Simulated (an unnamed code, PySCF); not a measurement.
# How long does CCSD(T) take for C4H7Cl2FSi?

C4H7Cl2FSi (SMILES FC(Cl)C(Cl)C1C[SiH2]1) has 15 atoms, and is taken here as neutral and with spin multiplicity 1. A run at the CCSD(T)/def2-SVP level (159 basis functions) took 56 s in the unnamed code, on 4 threads of an Arm Neoverse V1.

Neighbour distances include: C–Cl 1.80 to 1.83 Å, Si–C 1.87 to 1.88 Å, C–F 1.36 Å, C–C 1.50 to 1.55 Å. Single points, run with the unnamed code. Each one ran with 4 threads of an Arm Neoverse V1.

| Method | Basis | Energy (hartree) | Correlation energy (hartree) | Wall time | Notes |
| --- | --- | --- | --- | --- | --- |
| MP2 | def2-TZVPP (379 functions) | −1464.42305 | −1.42417 | 16 s | 20 frozen orbitals |
| CCSD(T) | def2-SVP (159 functions) | −1463.49958 | −1.21579 | 56 s | 20 frozen orbitals |

No cost ratio is given, since the runs differ in settings.

Another geometry was used too. Neighbour distances include: C–Cl 1.77 to 1.81 Å, Si–C 1.88 to 1.90 Å, C–F 1.36 Å, C–C 1.49 to 1.54 Å. NMR calculation with field gradients and fields on a grid, computed with PySCF 2.14.0 (with in-house routines). Settings: pcSseg-1 (192 functions); density fitting; PBE0. Result: mean C shielding 136.3 ppm, mean H shielding 28.99 ppm, HOMO–LUMO gap 7.08 eV.

Another geometry was used too. Neighbour distances include: C–Cl 1.78 to 1.82 Å, Si–C 1.88 to 1.90 Å, C–F 1.35 Å, C–C 1.49 to 1.54 Å. Single point, computed with the unnamed code. Settings: def2-SVP (159 functions); no search from other starts. r²SCAN-D4 took 3.6 s on 4 threads of an Arm Neoverse V1. Result: energy −1465.54206 hartree.

The CCSD(T)/def2-SVP run was launched with `dft run input.yaml --threads 4 --pin off --max-ram 7830MiB --events-out events.jsonl --progress --plain --runs-dir runs`.

Times are wall-clock times, each measured once on a shared host, where other jobs can slow it. The unnamed code was a development build of December 2026, and later builds may differ in speed. Unless noted, its times include a search for a lower state from other starts. The results hold for the settings shown, and need not be converged.
